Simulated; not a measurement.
The cost of calculations on CHBSi

CHBSi has 4 atoms, and is taken here as neutral and with spin multiplicity 1. A run at the CCSD(T)/def2-QZVPP level (214 basis functions) finished in 60 s, on 1 thread of an Arm Neoverse V2. Every run below took under five minutes.

Neighbour distances: B–Si 1.91 Å, B–C 1.40 Å, Si–H 1.52 Å. Single points, run with an electronic-structure code. Each one ran with 1 thread of an Arm Neoverse V2.

Method     Basis                       Energy (hartree)  Correlation energy (hartree)  Dipole (D)  Wall time  Notes
PBE        cc-pVDZ (51 functions)      −352.53367        –                             –           10 s       unrestricted
r²SCAN     cc-pVDZ (51 functions)      −352.70243        –                             2.08        27 s       unrestricted; also forces
HF         cc-pVDZ (51 functions)      −351.82338        –                             –           4.2 s      unrestricted
B3LYP      cc-pVDZ (51 functions)      −352.79312        –                             –           6.5 s      unrestricted
CAM-B3LYP  cc-pVDZ (51 functions)      −352.72018        –                             –           12 s       unrestricted
HSE06      cc-pVDZ (51 functions)      −352.54755        –                             –           11 s       unrestricted
B2PLYP     cc-pVDZ (51 functions)      −352.56330        –                             –           18 s       7 frozen orbitals; unrestricted
MP2        cc-pVDZ (51 functions)      −352.02808        −0.20470                      –           4.3 s      7 frozen orbitals; unrestricted
RPA@PBE    cc-pVDZ (51 functions)      −352.25189        −0.49884                      –           13 s       7 frozen orbitals; unrestricted
CCSD(T)    def2-QZVPP (214 functions)  −352.20263        −0.38150                      –           60 s       7 frozen orbitals

No ratio to PBE/cc-pVDZ is drawn for the higher levels, because of different settings or searches for a lower state. ⟨S²⟩ of the unrestricted determinant reaches 1.87, against 0.00 for a pure spin state. The T1 diagnostic reaches 0.060, so coupled cluster is less dependable here than usual.

The CCSD(T)/def2-QZVPP run was launched with:
    dft run in.yaml --threads 1 --pin off --events-out ev --progress --plain --max-ram 2393MiB

Times are wall-clock times, each measured once on a host shared with other jobs, which makes it rough. The program was a development build of December 2026, and later builds may differ in speed. Unless noted, its times include a search for a lower state from other starts. Results belong to these settings; their convergence is not shown here.
